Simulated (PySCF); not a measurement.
# The cost of calculations on C8H17F

C8H17F (SMILES CCC(C)CC(C)CF) has 26 atoms, and is taken here as neutral and with spin multiplicity 1. An NMR calculation at the CAM-B3LYP/6-31G* level (160 basis functions) took 37 s in PySCF, on 1 thread of an Arm Neoverse V1.

Neighbour distances: C–F 1.38 Å, C–C 1.53 to 1.54 Å, C–H 1.09 to 1.10 Å. NMR calculations, computed with PySCF 2.14.0 (with in-house routines). Settings: 6-31G* (160 functions); density fitting. Each run used 1 thread of an Arm Neoverse V1.

| Method | Mean C shielding (ppm) | Mean H shielding (ppm) | HOMO–LUMO gap (eV) | Wall time |
| --- | --- | --- | --- | --- |
| CAM-B3LYP | 161.3 | 30.85 | 13.22 | 37 s |
| ωB97X | 165.2 | 30.94 | 15.35 | 36 s |

Times are wall-clock times, each measured once on a shared host, where other jobs can slow it. The results hold for the settings shown, and need not be converged.
